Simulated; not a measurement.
# Ga16SbAs15: results and run times by method

The system is a supercell of composition Ga16SbAs15 with a charge of +1 per cell. A run at the HSE06 level (32 atoms, 1×1×1 shifted k mesh) needed 76 s, on one NVIDIA H100 GPU and 2 threads of an AMD EPYC 7R13 (Zen 3), building on an earlier run. Every run below took under five minutes.

Cell: 32 atoms, edges of 9.812 Å, angles of 109.5°, 22.72 Å³ per atom. Single points with forces, computed with an electronic-structure code. Settings: a 1×1×1 shifted k mesh; spin-polarised; total moment held. Hardware for each run: one NVIDIA H100 GPU and 2 threads of an AMD EPYC 7R13 (Zen 3).

| Method | Basis | Gap (eV) | Largest force (eV/Å) | Net moment (μB) | Wall time | Notes |
| --- | --- | --- | --- | --- | --- | --- |
| PBE | PAW (an earlier set), 550 eV | 0.13 | 0.024 | 1.00 | 7.7 s |  |
| r²SCAN | PAW (an earlier set), 500 eV | 0.20 | 0.057 | 1.00 | 7.2 s |  |
| HSE06 | PAW (an earlier set), 420 eV | – | 0.111 | – | 76 s | started from an earlier run; also populations, field gradients and analysis of states |

No ratio to PBE is drawn for r²SCAN or HSE06, since the runs differ in settings. At one k point in this cell, the results of HSE06 may be off.

Each time is the wall time of a single run on a shared host, where other jobs can slow it. Other jobs may have used the GPU too. The program was a development build of December 2026, and later builds may differ in speed. With spin, its times can include a search for a lower state. Gaps lie between the cell's highest filled and lowest empty level on the k mesh. The 1×1×1 mesh is coarse, and a denser one would cost more. The results hold for the settings shown, and need not be converged.
